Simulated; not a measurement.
What PBE and RPA@PBE cost for Cu5Al2

Cu5Al2 has 7 atoms, and is taken here with a charge of −1 and with spin multiplicity 1. A run at the RPA@PBE/def2-TZVPD level (326 basis functions) finished in 31 s, on 4 threads of an Arm Neoverse V1, building on an earlier run.

Neighbour distances: Cu–Cu 2.38 to 3.11 Å, Cu–Al 2.44 to 2.75 Å, Al–Al 2.60 Å. Single points, run with an electronic-structure code. Settings: def2-TZVPD (326 functions); no search from other starts; started from an earlier run. Each run used 4 threads of an Arm Neoverse V1.

Method      Energy (hartree)  Correlation energy (hartree)  HOMO–LUMO gap (eV)  Wall time  Notes
PBE-D4      −8686.28667       –                             0.77                14 s       also forces
r²SCAN-D4   −8687.61103       –                             0.90                29 s
HF          −8678.49569       –                             4.56                28 s
PBE0-D4     −8686.24797       –                             1.82                36 s
r²SCANh-D4  −8687.47624       –                             1.31                39 s
B2PLYP      −8685.94008       –                             –                   46 s       55 frozen orbitals
RPA@PBE     −8681.32105       −3.13146                      –                   31 s       55 frozen orbitals

No ratio to PBE-D4 is drawn for the higher levels, since the runs differ in settings.

The RPA@PBE run was launched with:
    dft run in.yaml --threads 4 --pin off --events-out ev --progress --plain --max-ram 4787MiB

Each time is the wall time of a single run on a host shared with other jobs, which makes it rough. The times of the program are those of a development build of December 2026. Results belong to these settings; their convergence is not shown here.
